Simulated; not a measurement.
# AgGa63As64 at 2 levels of theory: results, times and hardware

The system is a supercell of composition AgGa63As64. A run at the HSE06 level (128 atoms, 1×1×1 shifted k mesh) took 13 min, on one NVIDIA GB300 GPU and 8 threads of an Arm Neoverse V2.

Cell: 128 atoms, edges of 16.009 Å, angles of 60°, 22.67 Å³ per atom. Single point with forces, populations and analysis of states, run with an electronic-structure code. Settings: plane waves to 420 eV with PAW; a 1×1×1 shifted k mesh; spin-polarised; symmetry off. HSE06 took 13 min on one NVIDIA GB300 GPU and 8 threads of an Arm Neoverse V2. Result: largest force 0.271 eV/Å.

At one k point in this cell, the results of HSE06 may be off.

Starting cell: 128 atoms, edges of 16.009 Å, angles of 60°, 22.67 Å³ per atom. Its atoms' positions may differ from those above. Relaxation of the atoms, run with an electronic-structure code. Further output: populations. Settings: plane waves to 420 eV with PAW; a 1×1×1 shifted k mesh; spin-polarised; symmetry off. PBEsol took 34 s on one NVIDIA GB300 GPU and 8 threads of an Arm Neoverse V2. Result: gap 0.11 eV, net moment 1.98 μB.

The HSE06 run was launched with `dft run in.yaml --threads 8 --pin off --max-ram 118750MiB --runs-dir r --events-out ev --progress --plain --backend cuda --devices 0,`.

Each time is the wall time of a single run on a shared host, where other jobs can slow it. Other jobs may have used the GPU too. The times of the program are those of a development build of December 2026. With spin, its times can include a search for a lower state. Gaps lie between the cell's highest filled and lowest empty level on the k mesh. Results belong to these settings; their convergence is not shown here.
